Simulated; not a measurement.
# SrAg2: results and run times by method

The system is a crystal of composition SrAg2. A relaxation of cell and atoms at the r²SCAN level (6 atoms, 8×8×8 k mesh) needed 1.8 min, on 1 thread of an Arm Neoverse V2. Every run below took under five minutes.

Starting cell: 6 atoms, space group Fd-3m, edges of 6.020 Å, angles of 60°, 25.71 Å³ per atom. Relaxations of cell and atoms, run with an electronic-structure code. Settings: an 8×8×8 k mesh; no spin polarisation.

| Method | Basis | Relaxed volume (Å³/atom) | Gap (eV) | Wall time | Hardware |
| --- | --- | --- | --- | --- | --- |
| PBE | PAW, 420 eV | 25.01 | none | 49 s | 1 thread, Arm Neoverse V1 |
| r²SCAN | PAW, 500 eV | 24.30 | none | 1.8 min | 1 thread, Arm Neoverse V2 |

No cost ratio is given, since the runs differ in hardware and settings.

The r²SCAN run was launched with `dft run input.yaml --threads 1 --pin off --max-ram 3072MiB --backend cpu --events-out ev --progress --plain --runs-dir out`.

Each time is the wall time of a single run on a shared host, where other jobs can slow it. The times of the program are those of a development build of December 2026. Results belong to these settings; their convergence is not shown here.
